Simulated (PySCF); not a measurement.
The cost of calculations on C6H8O2

C6H8O2 (SMILES CC(=O)C1=CCCO1) has 16 atoms, and is taken here as neutral and with spin multiplicity 1. An NMR calculation at the ωB97X-D/pcSseg-1 level (176 basis functions) took 78 s in PySCF, on 1 thread of an Intel Xeon at 2.5 GHz. Every run below took under five minutes.

Neighbour distances: C–O 1.21 to 1.43 Å, C–C 1.34 to 1.54 Å, C–H 1.09 to 1.11 Å. NMR calculations, run with PySCF 2.14.0 (with in-house routines). Settings: pcSseg-1 (176 functions); density fitting. Each one ran with 1 thread of an Intel Xeon at 2.5 GHz.

Method   Mean C shielding (ppm)  Mean H shielding (ppm)  HOMO–LUMO gap (eV)  Wall time  Notes
PBE      80.2                    27.83                   2.96                92 s
ωB97X-D  82.3                    27.92                   8.60                78 s       continuum solvent, chloroform; also field gradients

No cost ratio is given, since the runs differ in settings.

Each time is the wall time of a single run on a host shared with other jobs, which makes it rough. Results belong to these settings; their convergence is not shown here.
